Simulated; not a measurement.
# Nb2MoRu: results and run times by method

The system is a crystal of composition Nb2MoRu. A relaxation of cell and atoms at the r²SCAN level (4 atoms, 12×12×12 k mesh) took 1.8 min, on 1 thread of an Arm Neoverse V1. Every run below took under five minutes.

Starting cell: 4 atoms, space group Fm-3m, edges of 4.525 Å, angles of 60°, 16.38 Å³ per atom. Relaxations of cell and atoms, run with an electronic-structure code. Settings: a 12×12×12 k mesh; no spin polarisation. Each one ran with 1 thread of an Arm Neoverse V1.
- PBE (plane waves to 420 eV with PAW): 41 s; relaxed volume 16.34 Å³/atom, no gap
- r²SCAN (plane waves to 500 eV with PAW): 1.8 min; relaxed volume 16.18 Å³/atom, no gap

No cost ratio is given, since the runs differ in settings.

The r²SCAN run was launched with `dft run input.yaml --threads 1 --pin off --max-ram 2560MiB --backend cpu --events-out ev --progress --plain --runs-dir out`.

Each time is the wall time of a single run on a shared host, where other jobs can slow it. The program was a development build of December 2026, and later builds may differ in speed. The results hold for the settings shown, and need not be converged.
